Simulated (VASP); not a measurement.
# What PBE and HSE06 cost for CuIn15P15

The system is a supercell of composition CuIn15P15 with a charge of −1 per cell. A run at the HSE06 level (31 atoms, 1×1×1 shifted k mesh) finished in 19 min in VASP, with 1 MPI rank on an AMD EPYC (Zen 5).

Cell: 31 atoms, edges of 10.233 Å, angles of 109.5°, 26.61 Å³ per atom. Single points with forces and stress, run with VASP 6.6.1. Settings: no spin polarisation.

| Method | Basis | k mesh | Largest force (eV/Å) | Wall time | Hardware | Notes |
| --- | --- | --- | --- | --- | --- | --- |
| PBE | PAW (Cu, In_d, P), 520 eV | 1×1×1 | 0.173 | 3.7 min | 1 MPI rank, Intel Xeon | also fields on a grid |
| r²SCAN | PAW (Cu, In_d, P), 440 eV | 1×1×1 shifted | 0.099 | 9.7 min | 1 MPI rank, Intel Xeon (Emerald Rapids) | symmetry off |
| HSE06 | PAW (Cu, In_d, P), 400 eV | 1×1×1 shifted | 0.352 | 19 min | 1 MPI rank, AMD EPYC (Zen 5) | PRECFOCK = Fast; symmetry off |

No ratio to PBE is drawn for r²SCAN or HSE06, since the runs differ in hardware and settings. The times of r²SCAN and HSE06 include a first step with PBE, which took 3.3 min and 3.8 min.

Each step of the HSE06 run was launched with `mpirun -np 1 vasp_std > vasp.out`.

Each time is the wall time of a single run on a shared host, where other jobs can slow it. The 1×1×1 mesh is coarse, and a denser one would cost more. The results hold for the settings shown, and need not be converged.
